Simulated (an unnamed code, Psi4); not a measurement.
How long does CCSD(T) take for AlH2SeCl3?

AlH2SeCl3 (SMILES [Cl][Al-]([Cl])([Cl])[SeH2+]) has 7 atoms, and is taken here as neutral and with spin multiplicity 1. A run at the CCSD(T)/def2-TZVPP level (244 basis functions) finished in 4.8 min in the unnamed code, on 4 threads of an Intel Xeon at 2.5 GHz. Every run below took under five minutes.

Neighbour distances: Al–Se 2.60 Å, Al–Cl 2.10 Å, Se–H 1.47 Å. Single points, run with the unnamed code. Hardware for each run: 4 threads of an Intel Xeon at 2.5 GHz.

Method      Basis                       Energy (hartree)  Correlation energy (hartree)  HOMO–LUMO gap (eV)  Dipole (D)  Wall time  Notes
LDA         def2-TZVPP (244 functions)  −4017.12464       –                             5.07                –           11 s
revPBE-D4   def2-TZVPP (244 functions)  −4025.57803       –                             5.04                –           11 s
B97M-V      def2-TZVPP (244 functions)  −4025.22011       –                             5.65                –           36 s
r²SCAN-D4   def2-TZVPP (244 functions)  −4025.94884       –                             5.62                4.95        20 s       also forces
HSE06-D4    def2-TZVPP (244 functions)  −4025.19997       –                             6.57                –           18 s
PBE0-D4     def2-TZVPP (244 functions)  −4025.22647       –                             7.36                –           22 s
r²SCAN0-D4  def2-TZVPP (244 functions)  −4025.92887       –                             7.73                –           18 s
B2PLYP      def2-TZVPP (244 functions)  −4025.18551       –                             –                   –           13 s       29 frozen orbitals
MP2         def2-QZVPP (429 functions)  −4023.10406       −1.29748                      –                   –           50 s       29 frozen orbitals
RPA@PBE     def2-TZVPP (244 functions)  −4023.14310       −1.49586                      –                   –           15 s       29 frozen orbitals
CCSD(T)     def2-TZVPP (244 functions)  −4022.73871       −1.02480                      –                   –           4.8 min    29 frozen orbitals

With matching settings and hardware, B2PLYP/def2-TZVPP took about 0.36 times as long as B97M-V/def2-TZVPP, RPA@PBE/def2-TZVPP about 0.42 times and CCSD(T)/def2-TZVPP about 8.0 times. A ratio under one can come from fewer iterations or a quieter host. No ratio to B97M-V/def2-TZVPP is drawn for PBE0-D4/def2-TZVPP or MP2/def2-QZVPP, because of different settings or possibly different loads on the hosts.

Neighbour distances: Al–Se 2.60 Å, Al–Cl 2.10 Å, Se–H 1.47 Å. Single points, computed with Psi4 1.11. Settings: density fitting.

Method     Basis                       Energy (hartree)  Correlation energy (hartree)  HOMO–LUMO gap (eV)  Dipole (D)  Notes
PBE-D4     def2-TZVPP (244 functions)  −4025.01168       –                             5.04                4.83
r²SCAN-D4  def2-TZVPP (244 functions)  −4025.94824       –                             5.62                4.96
B3LYP-D4   def2-TZVPP (244 functions)  −4026.18533       –                             6.79                4.90
MP2        def2-QZVPP (429 functions)  −4023.10340       −1.29701                      –                   –           29 frozen orbitals; density fitting for correlation

No ratio to PBE-D4/def2-TZVPP is drawn for r²SCAN-D4/def2-TZVPP, B3LYP-D4/def2-TZVPP or MP2/def2-QZVPP, since the runs differ in hardware or settings.

The CCSD(T)/def2-TZVPP run was launched with:
    dft run in.yaml --threads 4 --pin off --events-out ev --progress --plain --max-ram 10444MiB

Each time is the wall time of a single run on a shared host, where other jobs can slow it. The unnamed code was a development build of December 2026, and later builds may differ in speed. Unless noted, its times include a search for a lower state from other starts. The results hold for the settings shown, and need not be converged.
